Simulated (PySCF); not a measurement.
# The cost of calculations on C6H9F

C6H9F (SMILES C=C(F)C=C(C)C) has 16 atoms, and is taken here as neutral and with spin multiplicity 1. A TDDFT calculation at the B3LYP/def2-SVPD level (215 basis functions) needed 40 s in PySCF, on 1 thread of an Arm Neoverse N1. Every run below took under a minute.

Neighbour distances: C–F 1.36 Å, C–C 1.33 to 1.50 Å, C–H 1.07 to 1.09 Å. TDDFT calculations with polarisability, run with PySCF 2.14.0 (with in-house routines). Settings: def2-SVPD (215 functions); density fitting. Each run used 1 thread of an Arm Neoverse N1.

| Method | Lowest singlet excitation (eV) | HOMO–LUMO gap (eV) | Wall time | Notes |
| --- | --- | --- | --- | --- |
| B3LYP | 5.70 | 5.24 | 40 s | 1 singlet and 5 triplets; Tamm–Dancoff |
| PBE0 | 5.46 | 5.64 | 50 s | 6 singlets and 2 triplets |

No ratio is drawn from the two times, since the runs differ in settings.

Each time is the wall time of a single run on a host shared with other jobs, which makes it rough. Results belong to these settings; their convergence is not shown here.
